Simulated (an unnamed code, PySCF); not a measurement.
C2H6B2F2: results and run times by method

C2H6B2F2 (SMILES BCCB(F)F) has 12 atoms, and is taken here as neutral and with spin multiplicity 1. A run at the MP2/def2-TZVPP level (270 basis functions) finished in 7.5 s in the unnamed code, on 2 threads of an Arm Neoverse V1.

Neighbour distances include: B–F 1.32 Å, C–C 1.53 Å, B–C 1.56 Å, C–H 1.10 to 1.11 Å. NMR calculations, run with PySCF 2.14.0 (with in-house routines). Settings: density fitting. Each one ran with 1 thread of an Arm Neoverse V2.

Method  Basis                     Mean C shielding (ppm)  Mean H shielding (ppm)  HOMO–LUMO gap (eV)  Notes
KT2     pcSseg-2 (300 functions)  160.4                   27.52                   5.25
PBE0    pcSseg-1 (132 functions)  164.7                   27.62                   7.61                continuum solvent, methanol

Another geometry was used too. Neighbour distances include: B–F 1.33 to 1.34 Å, C–C 1.54 Å, B–C 1.56 to 1.57 Å, C–H 1.11 to 1.12 Å. Single points, run with the unnamed code. Each run used 2 threads of an Arm Neoverse V1.

Method   Basis                       Energy (hartree)  Correlation energy (hartree)  Wall time  Notes
MP2      def2-TZVPP (270 functions)  −328.76514        −1.03487                      7.5 s      6 frozen orbitals
CCSD(T)  def2-SVP (114 functions)    −328.22404        −0.88294                      18 s       6 frozen orbitals

No ratio is drawn from the two times, since the runs differ in settings.

Another geometry was used too. Neighbour distances include: B–F 1.32 Å, C–C 1.54 Å, B–C 1.57 to 1.58 Å, C–H 1.09 to 1.10 Å. Single point, computed with the unnamed code. Settings: def2-SVP (114 functions); no search from other starts. r²SCAN-D4 took 2.0 s on 2 threads of an Arm Neoverse V1. Result: energy −328.89037 hartree.

The MP2/def2-TZVPP run was launched with:
    dft run input.yaml --threads 2 --pin off --max-ram 4350MiB --events-out events.jsonl --progress --plain --runs-dir runs

Times are wall-clock times, each measured once on a host shared with other jobs, which makes it rough. The unnamed code was a development build of December 2026, and later builds may differ in speed. Unless noted, its times include a search for a lower state from other starts. The results hold for the settings shown, and need not be converged.
